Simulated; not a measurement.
# The cost of calculations on In31O49

The system is a supercell of composition In31O49 with a charge of −1 per cell. A run at the HSE06 level (80 atoms, 1×1×1 shifted k mesh) needed 40 s, on one NVIDIA GB300 GPU and 8 threads of an Arm Neoverse V2. Every run below took under a minute.

Cell: 80 atoms, edges of 10.161 Å, angles of 90°, 13.12 Å³ per atom. Single point with forces, populations and analysis of states, computed with an electronic-structure code. Settings: plane waves to 420 eV with PAW; a 1×1×1 shifted k mesh; no spin polarisation; symmetry off. HSE06 took 40 s on one NVIDIA GB300 GPU and 8 threads of an Arm Neoverse V2. Result: gap 2.94 eV, largest force 0.753 eV/Å.

The forces show that the atoms are well away from equilibrium.

Starting cell: 80 atoms, edges of 10.161 Å, angles of 90°, 13.12 Å³ per atom. Its atoms' positions may differ from those above. Relaxation of the atoms, computed with an electronic-structure code. Further output: populations. Settings: plane waves to 420 eV with PAW; a 1×1×1 shifted k mesh; no spin polarisation; symmetry off. PBEsol took 16 s on one NVIDIA GB300 GPU and 8 threads of an Arm Neoverse V2. Result: gap 1.22 eV.

The HSE06 run was launched with `dft run in.yaml --threads 8 --pin off --max-ram 118750MiB --runs-dir r --events-out ev --progress --plain --backend cuda --devices 0,`.

Times are wall-clock times, each measured once on a host shared with other jobs, which makes it rough. Other jobs may have used the GPU too. The program was a development build of December 2026, and later builds may differ in speed. Gaps lie between the cell's highest filled and lowest empty level on the k mesh. The results hold for the settings shown, and need not be converged.
